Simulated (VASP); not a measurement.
The cost of calculations on Ti8N6O

The system is a supercell of composition Ti8N6O. A run at the r²SCAN level (15 atoms, 4×4×4 k mesh) finished in 31 min in VASP, with 1 MPI rank on an Intel Xeon.

Cell: 15 atoms, edges of 6.006 Å, angles of 60°, 10.21 Å³ per atom. Single points with forces and stress, run with VASP 6.6.1. Settings: a 4×4×4 k mesh; no spin polarisation.

Method  Basis                      Gap (eV)  Pressure (GPa)  Largest force (eV/Å)  Wall time  Hardware
PBE     PAW (N, O, Ti_sv), 520 eV  none      0.5             0.029                 12 min     1 MPI rank, AMD EPYC (Zen 5)
PBEsol  PAW (N, O, Ti_sv), 520 eV  none      −7.6            0.175                 15 min     1 MPI rank, AMD EPYC (Zen 5)
r²SCAN  PAW (N, O, Ti_sv), 580 eV  none      −1.4            0.145                 31 min     1 MPI rank, Intel Xeon

No ratio to PBE is drawn for r²SCAN, since the runs differ in hardware and settings. The time of r²SCAN includes a first step with PBE, which took 10 min.

Each step of the r²SCAN run was launched with:
    mpirun -np 1 vasp_std > vasp.out

Each time is the wall time of a single run on a host shared with other jobs, which makes it rough. The results hold for the settings shown, and need not be converged.
